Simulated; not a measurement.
# The cost of calculations on C2H3Al

C2H3Al has 6 atoms, and is taken here as neutral and with spin multiplicity 1. A run at the r²SCAN-D4/def2-SVP level (61 basis functions) took 1.6 s, on 2 threads of an Intel Xeon at 2.5 GHz (Skylake/Cascade Lake). Every run below took under ten seconds.

Neighbour distances: Al–C 1.97 Å, C–C 1.22 Å, C–H 1.06 Å. No bond of normal length joins C2HAl, H and H, which come within 0.82 Å. Single points, computed with an electronic-structure code. Hardware for each run: 2 threads of an Intel Xeon at 2.5 GHz (Skylake/Cascade Lake).

| Method | Basis | Energy (hartree) | Wall time | Notes |
| --- | --- | --- | --- | --- |
| r²SCAN-D4 | def2-SVP (61 functions) | −320.09439 | 1.6 s | no search from other starts |
| HF | STO-3G (22 functions) | −315.38488 | 0.21 s |  |

No ratio is drawn from the two times, since the runs differ in settings.

The r²SCAN-D4/def2-SVP run was launched with `dft run input.yaml --threads 2 --pin off --max-ram 4350MiB --events-out events.jsonl --progress --plain --runs-dir runs`.

Times are wall-clock times, each measured once on a host shared with other jobs, which makes it rough. The times of the program are those of a development build of December 2026. Unless noted, its times include a search for a lower state from other starts. Results belong to these settings; their convergence is not shown here.
